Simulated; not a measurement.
The cost of calculations on NiGe

NiGe has 2 atoms, and is taken here with a charge of +1 and with spin multiplicity 2. A run at the CCSDT(Q)/def2-SVP level (63 basis functions) took 5.4 min, on 1 thread of an Arm Neoverse V1. Every run below took under ten minutes.

Neighbour distances: Ni–Ge 2.36 Å. Single points, run with an electronic-structure code. Settings: def2-SVP (63 functions). Each run used 1 thread of an Arm Neoverse V1.

Method    Energy (hartree)  Correlation energy (hartree)  Wall time  Notes
LDA       −3578.70822       –                             14 s       unrestricted
PBE       −3583.98771       –                             30 s       unrestricted
r²SCAN    −3584.50874       –                             1.7 min    unrestricted
HF        −3581.47167       –                             36 s       unrestricted
B3LYP     −3584.62458       –                             19 s       unrestricted
PBE0      −3584.02820       –                             21 s       unrestricted
ωB97M-V   −3584.33691       –                             53 s       unrestricted
B2PLYP    −3583.79455       –                             93 s       23 frozen orbitals; unrestricted
MP2       −3581.69983       −0.22816                      60 s       23 frozen orbitals; unrestricted
RPA@PBE   −3581.88265       −0.58572                      29 s       23 frozen orbitals; unrestricted
CCSD(T)   −3581.75873       −0.33815                      2.3 min    23 frozen orbitals; restricted open-shell
CCSDT(Q)  −3581.76377       −0.34318                      5.4 min    23 frozen orbitals; restricted open-shell

No ratio to PBE is drawn for the higher levels, because of different settings or searches for a lower state. ⟨S²⟩ of the unrestricted determinant reaches 2.07, against 0.75 for a pure spin state. CCSDT(Q) lies 5.04 millihartree below CCSD(T). The T1 diagnostic reaches 0.093, so coupled cluster is less dependable here than usual.

The CCSDT(Q) run was launched with:
    dft run in.yaml --threads 1 --pin off --events-out ev --progress --plain --max-ram 2393MiB

Times are wall-clock times, each measured once on a shared host, where other jobs can slow it. The times of the program are those of a development build of December 2026. Unless noted, its times include a search for a lower state from other starts. Results belong to these settings; their convergence is not shown here.
